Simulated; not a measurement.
# Timings for CH3AlBrFTe: HF and r²SCAN

CH3AlBrFTe (SMILES [F][AlH-]1[CH2][Te+]1Br) has 8 atoms, and is taken here as neutral and with spin multiplicity 1. A run at the r²SCAN-D4/def2-SVP level (119 basis functions) needed 3.0 s, on 2 threads of an Arm Neoverse V1. Every run below took under ten seconds.

Neighbour distances include: Te–Br 2.46 Å, Al–Te 2.76 Å, C–Te 2.22 Å, Al–F 1.64 Å. Single points, run with an electronic-structure code. Hardware for each run: 2 threads of an Arm Neoverse V1.

| Method | Basis | Energy (hartree) | Wall time | Notes |
| --- | --- | --- | --- | --- |
| r²SCAN-D4 | def2-SVP (119 functions) | −3223.95095 | 3.0 s | no search from other starts; core potential |
| HF | STO-3G (67 functions) | −9468.07587 | 0.79 s |  |

No ratio is drawn from the two times, since the runs differ in settings.

The r²SCAN-D4/def2-SVP run was launched with `dft run input.yaml --threads 2 --pin off --max-ram 4350MiB --events-out events.jsonl --progress --plain --runs-dir runs`.

Times are wall-clock times, each measured once on a host shared with other jobs, which makes it rough. The program was a development build of December 2026, and later builds may differ in speed. Unless noted, its times include a search for a lower state from other starts. The results hold for the settings shown, and need not be converged.
